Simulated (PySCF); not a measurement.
The cost of calculations on C5H9S

C5H9S (SMILES C=CC(C)C[S-]) has 15 atoms, and is taken here with a charge of −1 and with spin multiplicity 1. A TDDFT calculation at the B3LYP/def2-SVPD level (199 basis functions) needed 24 s in PySCF, on 1 thread of an Arm Neoverse V2. Every run below took under a minute.

Neighbour distances: C–S 1.80 Å, C–C 1.33 to 1.55 Å, C–H 1.08 to 1.10 Å. TDDFT calculations with polarisability, run with PySCF 2.14.0 (with in-house routines). Settings: def2-SVPD (199 functions); density fitting.

Method  Lowest singlet excitation (eV)  HOMO–LUMO gap (eV)  Wall time  Hardware                   Notes
B3LYP   2.66                            3.34                24 s       1 thread, Arm Neoverse V2  8 singlets and 3 triplets
PBE0    2.92                            3.77                21 s       1 thread, Arm Neoverse V1  6 singlets and 2 triplets

No cost ratio is given, since the runs differ in hardware and settings.

Times are wall-clock times, each measured once on a host shared with other jobs, which makes it rough. The results hold for the settings shown, and need not be converged.
